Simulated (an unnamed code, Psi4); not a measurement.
# What PBE and BCCD(T) cost for C2H4Si

C2H4Si has 7 atoms, and is taken here with a charge of −1 and with spin multiplicity 2. A run at the BCCD(T)/def2-mTZVP level (72 basis functions) took 3.6 min in the unnamed code, on 1 thread of an Arm Neoverse V2.

Neighbour distances: Si–C 1.82 Å, C–C 1.21 Å, Si–H 1.48 Å, C–H 1.07 Å. Single points, run with the unnamed code. Settings: unrestricted.

| Method | Basis | Energy (hartree) | Correlation energy (hartree) | Wall time | Hardware | Notes |
| --- | --- | --- | --- | --- | --- | --- |
| PBE | cc-pVTZ (150 functions) | −367.74527 | – | 84 s | 1 thread, Arm Neoverse V1 |  |
| BCCD(T) | def2-mTZVP (72 functions) | −367.23493 | −0.38769 | 3.6 min | 1 thread, Arm Neoverse V2 | 7 frozen orbitals; low accuracy setting; also forces |

No cost ratio is given, since the runs differ in hardware and settings. The highest filled level lies above zero in at least one run, where the extra charge is then held only by the finite basis.

Another geometry was used too. Neighbour distances: Si–C 1.85 Å, C–C 1.20 Å, Si–H 1.46 Å, C–H 1.05 Å. Single point, computed with Psi4 1.11. Settings: def2-SVPD (96 functions); unrestricted; ωB97M-V. Result: energy −367.74663 hartree.

The highest filled level lies above zero in at least one run, where the extra charge is then held only by the finite basis.

Another geometry was used too. Neighbour distances: Si–C 1.81 Å, C–C 1.27 Å, Si–H 1.51 to 1.55 Å, C–H 1.08 Å. Single point, computed with the unnamed code. Settings: def2-SVPD (96 functions); unrestricted; no search from other starts. r²SCAN-D4 took 5.4 s on 2 threads of an AMD EPYC (Zen 3). Result: energy −367.77974 hartree.

The BCCD(T)/def2-mTZVP run was launched with `dft run in.yaml --threads 1 --pin off --max-ram 2610MiB --events-out events.jsonl --progress --plain --runs-dir runs`.

Each time is the wall time of a single run on a host shared with other jobs, which makes it rough. The times of the unnamed code are those of a development build of December 2026. Unless noted, its times include a search for a lower state from other starts. Results belong to these settings; their convergence is not shown here.
